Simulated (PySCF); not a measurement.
# The cost of calculations on TaH6

TaH6 has 7 atoms, and is taken here with a charge of −1 and with spin multiplicity 1. A run at the PBE0 level (62 basis functions) took 1.8 s in PySCF, on 2 threads of an Arm Neoverse V1, building on an earlier run.

Neighbour distances: Ta–H 1.78 to 1.84 Å. Single points with forces, run with PySCF 2.14.0. Settings: Ta def2-SVP with ECP60, H def2-SVP (62 functions); density fitting; started from an earlier run. Each one ran with 2 threads of an Arm Neoverse V1.

| Method | Energy (hartree) | HOMO–LUMO gap (eV) | Wall time |
| --- | --- | --- | --- |
| PBE | −60.54132 | 3.47 | 2.0 s |
| revPBE | −60.59470 | 3.58 | 2.0 s |
| TPSS | −60.56140 | 3.88 | 3.2 s |
| PBE0 | −60.50300 | 5.59 | 1.8 s |

No ratio to PBE is drawn for TPSS or PBE0, because of a start from an earlier run.

The PBE0 run was launched with `OMP_NUM_THREADS=2 python run.py`.

Times are wall-clock times, each measured once on a shared host, where other jobs can slow it. Results belong to these settings; their convergence is not shown here.
